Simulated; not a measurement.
# How long does CCSD(T) take for CH6HfO3?

CH6HfO3 has 11 atoms, and is taken here as neutral and with spin multiplicity 1. A run at the CCSD(T)/def2-SVP level (118 basis functions) finished in 24 s, on 2 threads of an Arm Neoverse V2. Every run below took under a minute.

Neighbour distances include: Hf–O 1.92 Å, C–O 1.38 Å, Hf–H 1.86 Å, O–H 0.95 Å. Single points, computed with an electronic-structure code. Settings: core potential. Hardware for each run: 2 threads of an Arm Neoverse V2.
- MP2 (def2-TZVPP, 264 functions; 4 frozen orbitals): 5.4 s; energy −314.96686 hartree, correlation energy −1.22394 hartree
- CCSD(T) (def2-SVP, 118 functions; 4 frozen orbitals): 24 s; energy −314.38638 hartree, correlation energy −0.99037 hartree

No ratio is drawn from the two times, since the runs differ in settings.

The CCSD(T)/def2-SVP run was launched with `dft run input.yaml --threads 2 --pin off --max-ram 5220MiB --events-out events.jsonl --progress --plain --runs-dir runs`.

Each time is the wall time of a single run on a host shared with other jobs, which makes it rough. The program was a development build of December 2026, and later builds may differ in speed. Unless noted, its times include a search for a lower state from other starts. The results hold for the settings shown, and need not be converged.
